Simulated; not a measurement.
# Timings for Si15N16O8: PBEsol and PBE0

The system is a supercell of composition Si15N16O8 with a charge of −3 per cell. A run at the PBE0 level (39 atoms, 1×1×1 shifted k mesh) finished in 2.3 min, on 8 threads of an Arm Neoverse V1, building on an earlier run. Every run below took under five minutes.

Cell: 39 atoms, edges of 7.355, 10.161 and 10.489 Å, angles of 41.7°, 66.8° and 71.5°, 12.28 Å³ per atom. Single points with forces, run with an electronic-structure code. Settings: plane waves to 420 eV with PAW (an earlier set); a 1×1×1 shifted k mesh; spin-polarised; total moment held. Each one ran with 8 threads of an Arm Neoverse V1.
- PBEsol: 7.7 s; gap 0.06 eV, largest force 5.463 eV/Å, net moment 1.00 μB
- PBE0 (started from an earlier run): 2.3 min; gap 1.64 eV, largest force 6.472 eV/Å, net moment 1.00 μB

No cost ratio is given, since the runs differ in settings. The gap is 1.58 eV wider with PBE0 than with PBEsol. At one k point in this cell, the results of PBE0 may be off. The forces show that the atoms are well away from equilibrium.

The PBE0 run was launched with `dft run input.yaml --threads 8 --pin off --max-ram 18841MiB --backend cpu --events-out ev --progress --plain --runs-dir out`.

Each time is the wall time of a single run on a host shared with other jobs, which makes it rough. The times of the program are those of a development build of December 2026. With spin, its times can include a search for a lower state. Gaps lie between the cell's highest filled and lowest empty level on the k mesh. The 1×1×1 mesh is coarse, and a denser one would cost more. Results belong to these settings; their convergence is not shown here.
